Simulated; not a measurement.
# C5H9ClO at 2 levels of theory: results, times and hardware

C5H9ClO (SMILES COC1(C)CC1Cl) has 16 atoms, and is taken here as neutral and with spin multiplicity 1. A run at the r²SCAN-D4/def2-SVP level (147 basis functions) needed 1.9 s, on 4 threads of an Arm Neoverse V2. Every run below took under ten seconds.

Neighbour distances: C–Cl 1.75 Å, C–O 1.40 to 1.41 Å, C–C 1.50 to 1.51 Å, C–H 1.08 to 1.10 Å. Single points, run with an electronic-structure code. Each one ran with 4 threads of an Arm Neoverse V2.

| Method | Basis | Energy (hartree) | Wall time | Notes |
| --- | --- | --- | --- | --- |
| r²SCAN-D4 | def2-SVP (147 functions) | −730.79653 | 1.9 s | no search from other starts |
| HF | STO-3G (48 functions) | −720.66110 | 0.18 s |  |

No cost ratio is given, since the runs differ in settings.

The r²SCAN-D4/def2-SVP run was launched with `dft run input.yaml --threads 4 --pin off --max-ram 7830MiB --events-out events.jsonl --progress --plain --runs-dir runs`.

Each time is the wall time of a single run on a host shared with other jobs, which makes it rough. The times of the program are those of a development build of December 2026. Unless noted, its times include a search for a lower state from other starts. Results belong to these settings; their convergence is not shown here.
